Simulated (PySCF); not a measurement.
# What BLYP and B3LYP cost for CAcO3

CAcO3 has 5 atoms, and is taken here with a charge of +1 and with spin multiplicity 1. A run at the B3LYP level (143 basis functions) took 6.0 s in PySCF, on 4 threads of an Intel Xeon Platinum 8375C (Ice Lake), building on an earlier run.

Neighbour distances: Ac–O 2.19 Å, Ac–C 2.72 Å, C–O 1.19 to 1.40 Å. Single points with forces, computed with PySCF 2.14.0. Settings: Ac Stuttgart RSC 1997 with ECP60, O def2-SVP, C def2-SVP (143 functions); density fitting; started from an earlier run. Hardware for each run: 4 threads of an Intel Xeon Platinum 8375C (Ice Lake).

| Method | Energy (hartree) | HOMO–LUMO gap (eV) | Wall time |
| --- | --- | --- | --- |
| BLYP | −638.99065 | 1.89 | 7.5 s |
| revPBE | −639.06059 | 2.09 | 7.1 s |
| B3LYP | −639.14097 | 3.67 | 6.0 s |
| ωB97X | −639.02082 | 8.63 | 8.8 s |

No ratio to BLYP is drawn for B3LYP or ωB97X, because of a start from an earlier run.

The B3LYP run was launched with `OMP_NUM_THREADS=4 python run.py`.

Times are wall-clock times, each measured once on a shared host, where other jobs can slow it. Results belong to these settings; their convergence is not shown here.
